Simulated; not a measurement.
# BeS at 5 levels of theory: results, times and hardware

The system is a slab of composition BeS. A run at the HSE06 level (2 atoms, 6×6×1 k mesh) took 46 s, on one NVIDIA H100 GPU and 2 threads of an AMD EPYC 7R13 (Zen 3). Every run below took under five minutes.

Cell: 2 atoms, edges of 3.449, 3.449 and 24.600 Å, angles of 90°, 90° and 120°. Single points with forces and stress, computed with an electronic-structure code. Settings: no spin polarisation.

| Method | Basis | k mesh | Gap (eV) | Wall time | Hardware | Notes |
| --- | --- | --- | --- | --- | --- | --- |
| PBE | PAW, 420 eV | 12×12×1 | 4.48 | 3.1 s | 2 threads, AMD EPYC 7R13 (Zen 3) | also bands on a path |
| r²SCAN | PAW, 500 eV | 6×6×1 | 5.06 | 2.4 s | 4 threads, Arm Neoverse V2 | also fields on a grid |
| HSE06 | PAW, 420 eV | 6×6×1 | 5.60 | 46 s | 1 × NVIDIA H100 + 2 threads, AMD EPYC 7R13 (Zen 3) | also bands on a path and fields on a grid |
| PBE0 | PAW, 420 eV | 6×6×1 | 6.35 | 45 s | 1 × NVIDIA H100 + 2 threads, AMD EPYC 7R13 (Zen 3) | also bands on a path |

No ratio to PBE is drawn for r²SCAN, HSE06 or PBE0, since the runs differ in hardware and settings.

The starting cell is the same as above. Relaxation of the atoms and part of the cell, run with an electronic-structure code. Settings: plane waves to 420 eV with PAW; a 6×6×1 k mesh; no spin polarisation. HSE06 took 78 s on one NVIDIA H100 GPU and 2 threads of an AMD EPYC 7R13 (Zen 3). Result: gap 5.60 eV.

Another structure of this composition, at the start: 2 atoms, edges of 3.453, 3.453 and 24.600 Å, angles of 90°, 90° and 120°. Relaxations of the atoms and part of the cell, run with an electronic-structure code. Settings: a 12×12×1 k mesh; no spin polarisation. Each one ran with one NVIDIA H100 GPU and 2 threads of an AMD EPYC 7R13 (Zen 3).

| Method | Basis | Gap (eV) | Wall time | Notes |
| --- | --- | --- | --- | --- |
| LDA | PAW, 420 eV | 4.29 | 27 s |  |
| r²SCAN | PAW, 500 eV | 5.06 | 17 s | also fields on a grid |

No cost ratio is given, since the runs differ in settings.

The r²SCAN (single point) run was launched with `dft run input.yaml --threads 4 --pin off --max-ram 4608MiB --backend cpu --events-out ev --progress --plain --runs-dir out`.

Times are wall-clock times, each measured once on a host shared with other jobs, which makes it rough. Other jobs may have used the GPU too. The program was a development build of December 2026, and later builds may differ in speed. Gaps lie between the cell's highest filled and lowest empty level on the k mesh. The results hold for the settings shown, and need not be converged.
